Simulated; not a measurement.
# The cost of calculations on SrI2

The system is a crystal of composition SrI2. A run at the G₀W₀@PBE level (3 atoms, 6×6×4 k mesh) took 7.4 min, on one NVIDIA H100 GPU and 2 threads of an AMD EPYC 7R13 (Zen 3).

Cell: 3 atoms, space group P-3m1, edges of 4.750, 4.750 and 6.946 Å, angles of 90°, 90° and 120°, 45.24 Å³ per atom. Single points, computed with an electronic-structure code. Settings: a 6×6×4 k mesh; no spin polarisation.

| Method | Basis | Gap (eV) | Pressure (GPa) | Largest force (eV/Å) | Wall time | Hardware | Notes |
| --- | --- | --- | --- | --- | --- | --- | --- |
| PBE | PAW, 420 eV | 3.68 | 0.9 | 0.006 | 7.1 s | 2 threads, Arm Neoverse V1 | also forces, stress and bands on a path |
| r²SCAN | PAW, 500 eV | 4.13 | 0.6 | 0.009 | 8.2 s | 2 threads, Arm Neoverse V1 | also forces, stress and bands on a path |
| HSE06 | PAW, 420 eV | 4.65 | 0.6 | 0.061 | 4.0 min | 2 threads, Arm Neoverse V1 | also forces, stress, bands on a path and fields on a grid |
| PBE0 | PAW, 420 eV | 5.35 | 0.6 | 0.061 | 4.0 min | 2 threads, Arm Neoverse V1 | also forces, stress, bands on a path and fields on a grid |
| G₀W₀@HSE06 | PAW, 420 eV | 6.13 | – | – | 3.1 min | 1 × NVIDIA H100 + 2 threads, AMD EPYC 7R13 (Zen 3) | 744 empty bands; screening to 180 eV; contour deformation |
| G₀W₀@PBE | PAW, 420 eV | 5.75 | – | – | 7.4 min | 1 × NVIDIA H100 + 2 threads, AMD EPYC 7R13 (Zen 3) | 1443 empty bands; screening to 260 eV; contour deformation |
| G₀W₀@PBE0 | PAW, 420 eV | 6.34 | – | – | 5.3 min | 1 × NVIDIA H100 + 2 threads, AMD EPYC 7R13 (Zen 3) | 744 empty bands; screening to 180 eV; contour deformation |

No ratio to PBE is drawn for the higher levels, since the runs differ in hardware or settings. From PBE to HSE06 the gap goes from 3.68 to 4.65 eV. The 6.13 eV of G₀W₀@HSE06 is a quasiparticle gap; its starting point has 4.65 eV.

Starting cell: 3 atoms, space group P-3m1, edges of 4.728, 4.728 and 6.878 Å, angles of 90°, 90° and 120°, 44.39 Å³ per atom. Relaxation of cell and atoms, run with an electronic-structure code. Settings: plane waves to 500 eV with PAW; a 6×6×4 k mesh; no spin polarisation. r²SCAN+rVV10 took 43 s on 2 threads of an Arm Neoverse V1. Result: relaxed volume 45.24 Å³/atom, gap 4.07 eV.

The r²SCAN+rVV10 run was launched with `dft run input.yaml --threads 2 --pin off --max-ram 2211MiB --backend cpu --events-out ev --progress --plain --runs-dir out`.

Times are wall-clock times, each measured once on a shared host, where other jobs can slow it. Other jobs may have used the GPU too. The times of the program are those of a development build of December 2026. Gaps are read on the k mesh, which can miss the band edges. Results belong to these settings; their convergence is not shown here.
